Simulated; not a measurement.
# Timings for Cd3SnO: PBE and r²SCAN

The system is a crystal of composition Cd3SnO. A run at the r²SCAN level (5 atoms, 10×10×4 k mesh) needed 60 s, on 1 thread of an Intel Xeon Platinum 8259CL (Cascade Lake).

Cell: 5 atoms, space group P4mm, edges of 3.154, 3.154 and 10.506 Å, angles of 90°, 20.90 Å³ per atom. Single points with forces and stress, computed with an electronic-structure code. Settings: a 10×10×4 k mesh; no spin polarisation. Each run used 1 thread of an Intel Xeon Platinum 8259CL (Cascade Lake).

| Method | Basis | Gap (eV) | Pressure (GPa) | Largest force (eV/Å) | Wall time | Notes |
| --- | --- | --- | --- | --- | --- | --- |
| PBE | PAW, 420 eV | none | 0.0 | 0.007 | 2.1 min | also bands on a path, DOS, Bader charges, populations and fields on a grid |
| r²SCAN | PAW, 500 eV | none | −2.7 | 0.342 | 60 s |  |

No ratio is drawn from the two times, since the runs differ in settings.

The r²SCAN run was launched with `dft run input.yaml --threads 1 --pin off --max-ram 2560MiB --backend cpu --events-out ev --progress --plain --runs-dir out`.

Each time is the wall time of a single run on a host shared with other jobs, which makes it rough. The program was a development build of December 2026, and later builds may differ in speed. The results hold for the settings shown, and need not be converged.
